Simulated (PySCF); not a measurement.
What KT3 and PBE0 cost for C2H7F3GeSi

C2H7F3GeSi (SMILES FC(F)(F)[SiH2][CH2][GeH3]) has 14 atoms, and is taken here as neutral and with spin multiplicity 1. An NMR calculation at the PBE0/pcSseg-1 level (185 basis functions) finished in 50 s in PySCF, on 1 thread of an Arm Neoverse N1. Every run below took under a minute.

Neighbour distances include: Ge–C 1.97 Å, Si–C 1.87 to 1.93 Å, C–F 1.34 to 1.35 Å, Ge–H 1.54 Å. NMR calculations, computed with PySCF 2.14.0 (with in-house routines). Settings: pcSseg-1 (185 functions); density fitting. Each one ran with 1 thread of an Arm Neoverse N1.

Method  Mean C shielding (ppm)  Mean H shielding (ppm)  HOMO–LUMO gap (eV)  Wall time  Notes
KT3     122.9                   28.44                   7.30                55 s
PBE0    124.9                   28.22                   9.40                50 s       continuum solvent, tetrahydrofuran

No ratio is drawn from the two times, since the runs differ in settings.

Times are wall-clock times, each measured once on a shared host, where other jobs can slow it. Results belong to these settings; their convergence is not shown here.
